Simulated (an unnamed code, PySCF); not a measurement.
C4H8BN3: results and run times by method

C4H8BN3 (SMILES C=CCNB(N)C#N) has 16 atoms, and is taken here as neutral and with spin multiplicity 1. A run at the CCSD(T)/def2-SVP level (152 basis functions) took 39 s in the unnamed code, on 4 threads of an Arm Neoverse V1.

Neighbour distances include: C–N 1.16 to 1.46 Å, C–C 1.34 to 1.51 Å, B–N 1.41 Å, B–C 1.57 Å. Single points, computed with the unnamed code. Each one ran with 4 threads of an Arm Neoverse V1.

Method   Basis                       Energy (hartree)  Correlation energy (hartree)  Wall time  Notes
MP2      def2-TZVPP (360 functions)  −345.71187        −1.34267                      9.9 s      8 frozen orbitals
CCSD(T)  def2-SVP (152 functions)    −345.17860        −1.20032                      39 s       8 frozen orbitals

No ratio is drawn from the two times, since the runs differ in settings.

Another geometry was used too. Neighbour distances include: C–N 1.15 to 1.44 Å, C–C 1.32 to 1.50 Å, B–N 1.40 Å, B–C 1.54 Å. NMR calculation with field gradients, computed with PySCF 2.14.0 (with in-house routines). Settings: pcSseg-1 (176 functions); density fitting; PBE0. Result: mean C shielding 75.6 ppm, mean H shielding 27.54 ppm, HOMO–LUMO gap 6.97 eV.

Another geometry was used too. Neighbour distances include: C–N 1.15 to 1.45 Å, C–C 1.32 to 1.50 Å, B–N 1.40 Å, B–C 1.54 Å. Single point, computed with the unnamed code. Settings: def2-SVP (152 functions); no search from other starts. r²SCAN-D4 took 2.0 s on 4 threads of an Arm Neoverse V1. Result: energy −345.93951 hartree.

The CCSD(T)/def2-SVP run was launched with:
    dft run input.yaml --threads 4 --pin off --max-ram 7830MiB --events-out events.jsonl --progress --plain --runs-dir runs

Times are wall-clock times, each measured once on a shared host, where other jobs can slow it. The unnamed code was a development build of December 2026, and later builds may differ in speed. Unless noted, its times include a search for a lower state from other starts. Results belong to these settings; their convergence is not shown here.
